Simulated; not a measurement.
# NbH3: results and run times by method

The system is a crystal of composition NbH3. A relaxation of cell and atoms at the r²SCAN level (4 atoms, 6×6×6 k mesh) finished in 9.7 s, on 1 thread of an Arm Neoverse V2. Every run below took under ten seconds.

Starting cell: 4 atoms, space group Pm-3m, edges of 3.504 Å, angles of 90°, 10.76 Å³ per atom. Relaxation of cell and atoms, run with an electronic-structure code. Settings: plane waves to 500 eV with PAW; a 6×6×6 k mesh; no spin polarisation. r²SCAN took 9.7 s on 1 thread of an Arm Neoverse V2. Result: relaxed volume 12.11 Å³/atom, no gap.

Starting cell: 4 atoms, space group Pm-3m, edges of 3.366 Å, angles of 90°, 9.53 Å³ per atom. Relaxation of cell and atoms, run with an electronic-structure code. Settings: plane waves to 420 eV with PAW; a 4×4×4 k mesh; no spin polarisation. PBE took 4.8 s on 1 thread of an Intel Xeon at 2.7 GHz. Result: relaxed volume 6.80 Å³/atom, no gap.

The r²SCAN run was launched with `dft run input.yaml --threads 1 --pin off --max-ram 2560MiB --backend cpu --events-out ev --progress --plain --runs-dir out`.

Times are wall-clock times, each measured once on a shared host, where other jobs can slow it. The times of the program are those of a development build of December 2026. The 4×4×4 mesh is coarse, and a denser one would cost more. The results hold for the settings shown, and need not be converged.
